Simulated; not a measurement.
Timings for Ga47O72: PBEsol and HSE06

The system is a supercell of composition Ga47O72. A run at the HSE06 level (119 atoms, 1×1×1 shifted k mesh) needed 2.0 min, on one NVIDIA GB200 GPU and 8 threads of an Arm Neoverse V2.

Cell: 119 atoms, edges of 12.277, 9.142 and 11.621 Å, angles of 90°, 103.7° and 90°, 10.65 Å³ per atom. Single point with forces, populations and analysis of states, computed with an electronic-structure code. Settings: plane waves to 420 eV with PAW; a 1×1×1 shifted k mesh; spin-polarised; symmetry off. HSE06 took 2.0 min on one NVIDIA GB200 GPU and 8 threads of an Arm Neoverse V2. Result: gap 1.08 eV, largest force 1.206 eV/Å, net moment 3.00 μB.

The forces show that the atoms are well away from equilibrium.

Starting cell: 119 atoms, edges of 12.277, 9.142 and 11.621 Å, angles of 90°, 103.7° and 90°, 10.65 Å³ per atom. Its atoms' positions may differ from those above. Relaxation of the atoms, run with an electronic-structure code. Further output: populations. Settings: plane waves to 420 eV with PAW; a 1×1×1 shifted k mesh; spin-polarised; symmetry off. PBEsol took 12 s on one NVIDIA GB200 GPU and 8 threads of an Arm Neoverse V2. Result: gap 0.15 eV, net moment 3.00 μB.

The HSE06 run was launched with:
    dft run in.yaml --threads 8 --pin off --max-ram 118750MiB --runs-dir r --events-out ev --progress --plain --backend cuda --devices 0, --max-vram 170GiB

Times are wall-clock times, each measured once on a shared host, where other jobs can slow it. Other jobs may have used the GPU too. The program was a development build of December 2026, and later builds may differ in speed. With spin, its times can include a search for a lower state. Gaps lie between the cell's highest filled and lowest empty level on the k mesh. Results belong to these settings; their convergence is not shown here.
